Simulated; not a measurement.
The cost of calculations on AlSiNH7O2Cl

AlSiNH7O2Cl has 13 atoms, and is taken here as neutral and with spin multiplicity 1. A geometry optimisation at the B3LYP/def2-SVP level (131 basis functions) needed 50 s, on 4 threads of an Arm Neoverse V1. Every run below took under a minute.

Neighbour distances at the start include: Al–Cl 2.10 Å, Si–O 1.65 Å, Al–O 1.69 to 1.75 Å, Si–H 1.49 Å. No bond of normal length joins AlSiH4O2Cl and NH3, which come within 2.22 Å. Geometry optimisation, computed with an electronic-structure code. Settings: def2-SVP (131 functions). B3LYP took 50 s on 4 threads of an Arm Neoverse V1. Result: energy −1201.38996 hartree, dipole 4.79 D.

Neighbour distances at the start include: Al–Cl 2.11 Å, Si–O 1.66 Å, Al–O 1.70 to 1.76 Å, Si–H 1.51 Å. No bond of normal length joins AlSiH4O2Cl and NH3, which come within 2.21 Å. Geometry optimisation, run with an electronic-structure code. Settings: def2-SVP (131 functions). PBE took 33 s on 4 threads of an Arm Neoverse V1. Result: energy −1200.60975 hartree, dipole 4.75 D.

The B3LYP run was launched with:
    dft run input.yaml --threads 4 --pin off --max-ram 5120MiB --backend cpu --events-out ev --progress --plain --runs-dir out

Each time is the wall time of a single run on a shared host, where other jobs can slow it. The times of the program are those of a development build of December 2026. Unless noted, its times include a search for a lower state from other starts. Results belong to these settings; their convergence is not shown here.
